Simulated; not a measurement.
# How long does CCSD(T) take for Si2N3H7ClF?

Si2N3H7ClF (SMILES N[SiH](F)N[SiH](N)Cl) has 14 atoms, and is taken here as neutral and with spin multiplicity 1. A run at the CCSD(T)/def2-TZVPP level (348 basis functions) needed 16 s, on one NVIDIA H100 GPU and 2 threads of an AMD EPYC 7R13 (Zen 3). Every run below took under a minute.

Neighbour distances include: Si–Cl 2.08 Å, Si–F 1.60 Å, Si–N 1.69 to 1.72 Å, Si–H 1.48 Å. Single points, run with an electronic-structure code. Each one ran with one NVIDIA H100 GPU and 2 threads of an AMD EPYC 7R13 (Zen 3).

| Method | Basis | Energy (hartree) | Correlation energy (hartree) | HOMO–LUMO gap (eV) | Dipole (D) | Wall time | Notes |
| --- | --- | --- | --- | --- | --- | --- | --- |
| PBE-D4 | def2-TZVPP (348 functions) | −1307.14313 | – | 6.11 | 2.10 | 13 s | also forces |
| r²SCAN-D4 | def2-TZVPP (348 functions) | −1307.71506 | – | 7.06 | 2.11 | 15 s | also forces |
| PBE0-D4 | def2-TZVPP (348 functions) | −1307.25103 | – | 8.39 | – | 9.5 s |  |
| ωB97M-V | def2-TZVPP (348 functions) | −1307.77883 | – | 12.17 | 2.09 | 16 s | also forces |
| ωB97X-V | def2-TZVPP (348 functions) | −1307.67835 | – | 12.74 | – | 12 s |  |
| B2PLYP | def2-TZVPP (348 functions) | −1307.37488 | – | – | – | 11 s | 19 frozen orbitals |
| MP2 | def2-QZVPP (648 functions) | −1306.13353 | −1.42225 | – | – | 13 s | 19 frozen orbitals |
| CCSD(T) | def2-TZVPP (348 functions) | −1306.08104 | −1.41473 | – | – | 16 s | 19 frozen orbitals |

No ratio to PBE-D4/def2-TZVPP is drawn for the higher levels, because of different settings or a GPU on a shared host.

The CCSD(T)/def2-TZVPP run was launched with `dft run in.yaml --threads 2 --pin off --events-out ev --progress --plain --max-ram 32768MiB --backend cuda --devices 0, --max-vram 18GiB`.

Each time is the wall time of a single run on a host shared with other jobs, which makes it rough. Other jobs may have used the GPU too. The program was a development build of December 2026, and later builds may differ in speed. Unless noted, its times include a search for a lower state from other starts. Results belong to these settings; their convergence is not shown here.
